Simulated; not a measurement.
# How long does PBE0 take for CBOP?

CBOP (SMILES O=BC#P) has 4 atoms, and is taken here as neutral and with spin multiplicity 3, which need not be its ground state. A run at the PBE0/def2-TZVPD level (157 basis functions) took 14 s, on 1 thread of an Intel Xeon at 2.5 GHz (Skylake/Cascade Lake).

Neighbour distances: C–P 1.55 Å, B–O 1.21 Å, B–C 1.49 Å. Single point, computed with an electronic-structure code. Settings: def2-TZVPD (157 functions); unrestricted. PBE0 took 14 s on 1 thread of an Intel Xeon at 2.5 GHz (Skylake/Cascade Lake). Result: energy −479.19068 hartree.

Another geometry was used too. Neighbour distances: C–P 1.56 Å, B–O 1.20 Å, B–C 1.48 Å. Single point, run with an electronic-structure code. Settings: def2-SVP (60 functions); unrestricted; no search from other starts. r²SCAN-D4 took 33 s on 1 thread of an Intel Xeon at 2.5 GHz (Skylake/Cascade Lake). Result: energy −479.11108 hartree.

The PBE0/def2-TZVPD run was launched with `dft run input.yaml --threads 1 --pin off --max-ram 2610MiB --events-out events.jsonl --progress --plain --runs-dir runs`.

Times are wall-clock times, each measured once on a host shared with other jobs, which makes it rough. The program was a development build of December 2026, and later builds may differ in speed. Unless noted, its times include a search for a lower state from other starts. Results belong to these settings; their convergence is not shown here.
